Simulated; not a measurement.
# Timings for V2S3: PBE, RPA@PBE and more

V2S3 has 5 atoms, and is taken here as neutral and with spin multiplicity 1. A run at the RPA@PBE/def2-TZVP level (201 basis functions) needed 27 s, on 4 threads of an Arm Neoverse V2, building on an earlier run. Every run below took under a minute.

Neighbour distances: V–V 1.77 Å, V–S 2.26 to 3.11 Å, S–S 2.05 to 2.24 Å. Single points, run with an electronic-structure code. Settings: def2-TZVP (201 functions); no search from other starts; started from an earlier run. Hardware for each run: 4 threads of an Arm Neoverse V2.

| Method | Energy (hartree) | Correlation energy (hartree) | HOMO–LUMO gap (eV) | Dipole (D) | Wall time | Notes |
| --- | --- | --- | --- | --- | --- | --- |
| PBE-D4 | −3081.71309 | – | 0.34 | 5.41 | 3.3 s | also forces |
| r²SCAN-D4 | −3082.47410 | – | 0.57 | – | 8.0 s |  |
| B3LYP-D4 | −3082.66976 | – | 1.67 | – | 6.5 s |  |
| CAM-B3LYP-D4 | −3082.64248 | – | 4.17 | – | 16 s |  |
| PBE0-D4 | −3081.73433 | – | 2.06 | – | 7.5 s |  |
| RPA@PBE | −3080.21532 | −2.33015 | – | – | 27 s | 25 frozen orbitals |

No ratio to PBE-D4 is drawn for the higher levels, since the runs differ in settings.

The RPA@PBE run was launched with `dft run in.yaml --threads 4 --pin off --events-out ev --progress --plain --max-ram 4787MiB`.

Times are wall-clock times, each measured once on a shared host, where other jobs can slow it. The program was a development build of December 2026, and later builds may differ in speed. The results hold for the settings shown, and need not be converged.
